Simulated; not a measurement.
# Timings for ZnH4SeO: PBE, CCSD(T) and more

ZnH4SeO has 7 atoms, and is taken here as neutral and with spin multiplicity 1. A run at the CCSD(T)/def2-TZVPP level (199 basis functions) finished in 83 s, on 4 threads of an Arm Neoverse V2. Every run below took under five minutes.

Neighbour distances include: Zn–Se 2.58 Å, Zn–O 1.79 Å, Se–H 1.47 to 1.77 Å, Zn–H 1.69 to 1.83 Å. The geometry comes from a search for a transition state. Single points, computed with an electronic-structure code. Hardware for each run: 4 threads of an Arm Neoverse V2.

| Method | Basis | Energy (hartree) | Correlation energy (hartree) | HOMO–LUMO gap (eV) | Wall time | Notes |
| --- | --- | --- | --- | --- | --- | --- |
| BLYP-D4 | def2-TZVPP (199 functions) | −4258.70132 | – | – | 1.6 s |  |
| PBE-D4 | def2-TZVPP (199 functions) | −4257.88368 | – | – | 1.6 s |  |
| B97M-V | def2-TZVPP (199 functions) | −4257.76847 | – | – | 7.0 s |  |
| r²SCAN-D4 | def2-TZVPP (199 functions) | −4258.52922 | – | – | 3.1 s |  |
| HF | STO-3G (45 functions) | −4206.83769 | – | – | 0.55 s |  |
| B3LYP-D4 | def2-TZVPP (199 functions) | −4258.68423 | – | – | 2.2 s |  |
| PBE0-D4 | def2-TZVPP (199 functions) | −4257.97348 | – | 6.07 | 2.5 s |  |
| ωB97M-V | def2-TZVPP (199 functions) | −4258.31299 | – | – | 7.5 s |  |
| PBE-QIDH | def2-TZVPP (199 functions) | −4257.39447 | – | – | 4.4 s | 19 frozen orbitals |
| MP2 | def2-QZVPP (366 functions) | −4256.34994 | −1.43509 | – | 14 s | 19 frozen orbitals |
| RPA@PBE | def2-TZVPP (199 functions) | −4256.25948 | −1.51706 | – | 3.7 s | 19 frozen orbitals |
| CCSD(T) | def2-TZVPP (199 functions) | −4255.89604 | −1.07587 | – | 83 s | 19 frozen orbitals |

With matching settings and hardware, PBE-QIDH/def2-TZVPP took about 2.8 times as long as PBE-D4/def2-TZVPP, RPA@PBE/def2-TZVPP about 2.4 times and CCSD(T)/def2-TZVPP about 54 times. No ratio to PBE-D4/def2-TZVPP is drawn for MP2/def2-QZVPP, since the runs differ in settings.

The CCSD(T)/def2-TZVPP run was launched with `dft run in.yaml --threads 4 --pin off --events-out ev --progress --plain --max-ram 9574MiB`.

Each time is the wall time of a single run on a host shared with other jobs, which makes it rough. The times of the program are those of a development build of December 2026. Unless noted, its times include a search for a lower state from other starts. The results hold for the settings shown, and need not be converged.
